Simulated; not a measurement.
# InSiNH8 at 2 levels of theory: results, times and hardware

InSiNH8 has 11 atoms, and is taken here with a charge of +1 and with spin multiplicity 2. A run at the r²SCANh/STO-3G level (49 basis functions) finished in 9.5 s, on 4 threads of an Arm Neoverse V1. Every run below took under ten seconds.

Neighbour distances include: In–N 2.43 Å, Si–N 1.77 Å, In–H 1.73 to 1.74 Å, Si–H 1.48 to 1.49 Å. Single point, computed with an electronic-structure code. Settings: STO-3G (49 functions); unrestricted. r²SCANh took 9.5 s on 4 threads of an Arm Neoverse V1. Result: energy −6029.76364 hartree.

Another geometry was used too. Neighbour distances include: In–N 2.53 Å, Si–N 1.82 Å, In–H 1.37 to 2.05 Å, Si–H 1.14 to 1.55 Å. No bond of normal length joins InSiNH7 and H, which come within 1.78 Å. The geometry need not be a minimum. Single point, run with an electronic-structure code. Settings: def2-SVPD (140 functions); unrestricted; no search from other starts; core potential. revPBE-D3(BJ) took 2.1 s on 4 threads of an Arm Neoverse V1. Result: energy −538.50060 hartree.

The r²SCANh/STO-3G run was launched with `dft run in.yaml --threads 4 --pin off --events-out ev --progress --plain --max-ram 10444MiB`.

Times are wall-clock times, each measured once on a shared host, where other jobs can slow it. The program was a development build of December 2026, and later builds may differ in speed. Unless noted, its times include a search for a lower state from other starts. The results hold for the settings shown, and need not be converged.
